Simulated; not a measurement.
# CH4BF2N: results and run times by method

CH4BF2N (SMILES F[B-]1(F)C[NH2+]1) has 9 atoms, and is taken here as neutral and with spin multiplicity 1. A run at the CCSD(T)/def2-SVP level (90 basis functions) needed 13 s, on 1 thread of an Arm Neoverse V1.

Neighbour distances include: B–F 1.36 Å, C–N 1.53 Å, B–N 1.70 Å, B–C 1.56 Å. Single points, computed with an electronic-structure code. Hardware for each run: 1 thread of an Arm Neoverse V1.

| Method | Basis | Energy (hartree) | Correlation energy (hartree) | Wall time | Notes |
| --- | --- | --- | --- | --- | --- |
| MP2 | def2-TZVPP (211 functions) | −319.44411 | −0.98356 | 7.5 s | 5 frozen orbitals |
| CCSD(T) | def2-SVP (90 functions) | −318.88857 | −0.81310 | 13 s | 5 frozen orbitals |

No cost ratio is given, since the runs differ in settings.

Another geometry was used too. Neighbour distances include: B–F 1.35 Å, C–N 1.50 Å, B–N 1.63 Å, B–C 1.56 Å. Single point, computed with an electronic-structure code. Settings: def2-SVP (90 functions); no search from other starts. r²SCAN-D4 took 2.8 s on 1 thread of an Arm Neoverse V1. Result: energy −319.51512 hartree.

The CCSD(T)/def2-SVP run was launched with `dft run input.yaml --threads 1 --pin off --max-ram 2610MiB --events-out events.jsonl --progress --plain --runs-dir runs`.

Each time is the wall time of a single run on a host shared with other jobs, which makes it rough. The program was a development build of December 2026, and later builds may differ in speed. Unless noted, its times include a search for a lower state from other starts. The results hold for the settings shown, and need not be converged.
